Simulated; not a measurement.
# What PBE and RPA@PBE cost for C12H10CoN4S2

C12H10CoN4S2 has 29 atoms, and is taken here as neutral and with spin multiplicity 4, which need not be its ground state. A run at the RPA@PBE/def2-SVP level (341 basis functions) finished in 16 s, on one NVIDIA H100 GPU and 2 threads of an AMD EPYC 7R13 (Zen 3), building on an earlier run. Every run below took under a minute.

Neighbour distances include: Co–N 1.88 to 2.02 Å, C–S 1.61 Å, C–N 1.21 to 1.35 Å, C–C 1.40 Å. Single points, computed with an electronic-structure code. Settings: unrestricted. Each one ran with one NVIDIA H100 GPU and 2 threads of an AMD EPYC 7R13 (Zen 3).

| Method | Basis | Energy (hartree) | Correlation energy (hartree) | Dipole (D) | Wall time | Notes |
| --- | --- | --- | --- | --- | --- | --- |
| PBE-D4 | def2-SVP (341 functions) | −2859.29835 | – | – | 12 s | no search from other starts; started from an earlier run |
| r²SCAN-D4 | def2-TZVP (675 functions) | −2861.43944 | – | 11.20 | 19 s | no search from other starts; density fitting; started from an earlier run; also forces |
| HF | STO-3G (126 functions) | −2822.41792 | – | – | 12 s | no search from other starts |
| PBE0-D4 | def2-SVP (341 functions) | −2859.38688 | – | – | 15 s | no search from other starts; started from an earlier run |
| B2PLYP | def2-mTZVPP (461 functions) | −2860.63048 | – | – | 47 s | 31 frozen orbitals; density fitting; also forces |
| MP2 | def2-SVP (341 functions) | −2856.37173 | −2.67411 | – | 9.1 s | 31 frozen orbitals; no search from other starts; started from an earlier run |
| RPA@PBE | def2-SVP (341 functions) | −2857.72870 | −4.35386 | – | 16 s | 31 frozen orbitals; no search from other starts; started from an earlier run |

No ratio to PBE-D4/def2-SVP is drawn for the higher levels, because of different settings or a start from an earlier run. ⟨S²⟩ of the unrestricted determinant reaches 6.20, against 3.75 for a pure spin state.

The RPA@PBE/def2-SVP run was launched with `dft run in.yaml --threads 2 --pin off --events-out ev --progress --plain --max-ram 32768MiB --backend cuda --devices 0, --max-vram 18GiB`.

Times are wall-clock times, each measured once on a host shared with other jobs, which makes it rough. Other jobs may have used the GPU too. The program was a development build of December 2026, and later builds may differ in speed. Unless noted, its times include a search for a lower state from other starts. The results hold for the settings shown, and need not be converged.
